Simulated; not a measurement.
# Timings for LiYb2Cl5: PBE and r²SCAN

The system is a crystal of composition LiYb2Cl5. A run at the r²SCAN level (16 atoms, 5×5×4 k mesh) finished in 63 s, on 1 thread of an AMD EPYC 9R45 (Zen 5). Every run below took under five minutes.

Cell: 16 atoms, space group C2/c, edges of 8.246, 8.246 and 7.074 Å, angles of 95°, 95° and 46.3°, 21.64 Å³ per atom. Single points with forces, stress, populations and field gradients, run with an electronic-structure code. Settings: a 5×5×4 k mesh; no spin polarisation. Hardware for each run: 1 thread of an AMD EPYC 9R45 (Zen 5).

| Method | Basis | Gap (eV) | Pressure (GPa) | Largest force (eV/Å) | Wall time |
| --- | --- | --- | --- | --- | --- |
| PBE | PAW, 420 eV | 1.19 | 1.8 | 0.106 | 32 s |
| r²SCAN | PAW, 500 eV | 1.61 | 0.4 | 0.080 | 63 s |

No ratio is drawn from the two times, since the runs differ in settings.

The r²SCAN run was launched with `dft run input.yaml --threads 1 --pin off --max-ram 3072MiB --backend cpu --events-out ev --progress --plain --runs-dir out`.

Each time is the wall time of a single run on a shared host, where other jobs can slow it. The program was a development build of December 2026, and later builds may differ in speed. Gaps are read on the k mesh, which can miss the band edges. Results belong to these settings; their convergence is not shown here.
